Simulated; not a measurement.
# Timings for Si3H3O: HF and r²SCAN

Si3H3O (SMILES [O][Si](=[Si])[SiH3]) has 7 atoms, and is taken here as neutral and with spin multiplicity 2. A run at the r²SCAN-D4/def2-SVP level (83 basis functions) needed 4.2 s, on 2 threads of an AMD EPYC 7R43 (Zen 3). Every run below took under ten seconds.

Neighbour distances: Si–Si 2.27 to 2.31 Å, Si–O 1.53 Å, Si–H 1.46 to 1.48 Å. Single points, run with an electronic-structure code. Settings: unrestricted. Each one ran with 2 threads of an AMD EPYC 7R43 (Zen 3).
- r²SCAN-D4 (def2-SVP, 83 functions; no search from other starts): 4.2 s; energy −944.95623 hartree
- HF (STO-3G, 35 functions): 3.6 s; energy −932.27121 hartree

No cost ratio is given, since the runs differ in settings. ⟨S²⟩ of the unrestricted determinant reaches 1.27, against 0.75 for a pure spin state.

The r²SCAN-D4/def2-SVP run was launched with `dft run input.yaml --threads 2 --pin off --max-ram 4350MiB --events-out events.jsonl --progress --plain --runs-dir runs`.

Each time is the wall time of a single run on a host shared with other jobs, which makes it rough. The program was a development build of December 2026, and later builds may differ in speed. Unless noted, its times include a search for a lower state from other starts. The results hold for the settings shown, and need not be converged.
